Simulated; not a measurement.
# The cost of calculations on Si3H4F2

Si3H4F2 (SMILES F[SiH]=[Si](F)[SiH3]) has 9 atoms, and is taken here as neutral and with spin multiplicity 1. A run at the r²SCAN-D4/def2-SVP level (102 basis functions) needed 2.3 s, on 2 threads of an AMD EPYC 7R43 (Zen 3).

Neighbour distances: Si–Si 2.23 to 2.32 Å, Si–F 1.63 to 1.66 Å, Si–H 1.47 Å. Single points, run with an electronic-structure code. Hardware for each run: 2 threads of an AMD EPYC 7R43 (Zen 3).
- r²SCAN-D4 (def2-SVP, 102 functions; no search from other starts): 2.3 s; energy −1069.99472 hartree, HOMO–LUMO gap 2.14 eV
- HF (STO-3G, 41 functions): 0.32 s; energy −1055.15495 hartree

No cost ratio is given, since the runs differ in settings.

The r²SCAN-D4/def2-SVP run was launched with `dft run input.yaml --threads 2 --pin off --max-ram 4350MiB --events-out events.jsonl --progress --plain --runs-dir runs`.

Each time is the wall time of a single run on a shared host, where other jobs can slow it. The times of the program are those of a development build of December 2026. Unless noted, its times include a search for a lower state from other starts. The results hold for the settings shown, and need not be converged.
